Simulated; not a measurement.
# How long does HSE06 take for Ga27Sb26?

The system is a supercell of composition Ga27Sb26 with a charge of +3 per cell. A run at the HSE06 level (53 atoms, 1×1×1 shifted k mesh) needed 26 s, on one NVIDIA H100 GPU and 4 threads of an AMD EPYC 7R13 (Zen 3). Every run below took under a minute.

Cell: 53 atoms, edges of 13.009 Å, angles of 60°, 29.37 Å³ per atom. Single points with forces, computed with an electronic-structure code. Settings: no spin polarisation. Each one ran with one NVIDIA H100 GPU and 4 threads of an AMD EPYC 7R13 (Zen 3).

| Method | Basis | k mesh | Gap (eV) | Largest force (eV/Å) | Wall time |
| --- | --- | --- | --- | --- | --- |
| PBE | PAW (an earlier set), 420 eV | 2×2×2 shifted | none | 0.258 | 5.8 s |
| r²SCAN | PAW (an earlier set), 500 eV | 1×1×1 shifted | 0.12 | 0.169 | 3.3 s |
| HSE06 | PAW (an earlier set), 420 eV | 1×1×1 shifted | – | 0.164 | 26 s |

No ratio to PBE is drawn for r²SCAN or HSE06, since the runs differ in settings. At one k point in this cell, the results of HSE06 may be off.

Times are wall-clock times, each measured once on a shared host, where other jobs can slow it. Other jobs may have used the GPU too. The times of the program are those of a development build of December 2026. Gaps lie between the cell's highest filled and lowest empty level on the k mesh. The results hold for the settings shown, and need not be converged.
